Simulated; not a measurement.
# How long does r²SCAN take for SiHSOF?

SiHSOF (SMILES O=[SiH]SF) has 5 atoms, and is taken here as neutral and with spin multiplicity 1. A run at the r²SCAN-D4/def2-SVP level (69 basis functions) needed 1.1 s, on 1 thread of an Intel Xeon Platinum 8488C (Sapphire Rapids).

Neighbour distances: Si–S 2.15 Å, S–F 1.67 Å, Si–O 1.50 Å, Si–H 1.44 Å. Single points, computed with an electronic-structure code. Each one ran with 1 thread of an Intel Xeon Platinum 8488C (Sapphire Rapids).

| Method | Basis | Energy (hartree) | Wall time | Notes |
| --- | --- | --- | --- | --- |
| r²SCAN-D4 | def2-SVP (69 functions) | −862.84069 | 1.1 s | no search from other starts |
| HF | STO-3G (29 functions) | −851.14020 | 0.14 s |  |

No ratio is drawn from the two times, since the runs differ in settings.

The r²SCAN-D4/def2-SVP run was launched with `dft run input.yaml --threads 1 --pin off --max-ram 2610MiB --events-out events.jsonl --progress --plain --runs-dir runs`.

Times are wall-clock times, each measured once on a shared host, where other jobs can slow it. The times of the program are those of a development build of December 2026. Unless noted, its times include a search for a lower state from other starts. Results belong to these settings; their convergence is not shown here.
